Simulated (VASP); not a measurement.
# The cost of calculations on Ir3Ni

The system is a crystal of composition Ir3Ni. A run at the r²SCAN level (4 atoms, 10×10×10 k mesh) took 39 min in VASP, with 1 MPI rank on an AMD EPYC (Zen 5).

Cell: 4 atoms, space group I4/mmm, edges of 4.640 Å, angles of 132.2°, 132.2° and 70°, 13.45 Å³ per atom. Single points with forces and stress, run with VASP 6.6.1.
- LDA (plane waves to 520 eV with PAW (Ir, Ni); 14×14×14 mesh; no spin polarisation): 11 min with 1 MPI rank on an Intel Xeon Platinum 8259CL (Cascade Lake); no gap, pressure −10.0 GPa
- PBEsol (plane waves to 520 eV with PAW (Ir, Ni); 10×10×10 mesh; spin-polarised; also populations): 4.5 min with 1 MPI rank on an AMD EPYC (Zen 5); no gap, pressure −4.8 GPa
- r²SCAN (plane waves to 660 eV with PAW (Ir, Ni); 10×10×10 mesh; spin-polarised; also populations): 39 min with 1 MPI rank on an AMD EPYC (Zen 5); no gap, pressure 0.1 GPa

No ratio to LDA is drawn for r²SCAN, since the runs differ in hardware and settings. The time of r²SCAN includes a first step with PBE, which took 8.7 min.

Each step of the r²SCAN run was launched with `mpirun -np 1 vasp_std > vasp.out`.

Times are wall-clock times, each measured once on a shared host, where other jobs can slow it. Results belong to these settings; their convergence is not shown here.
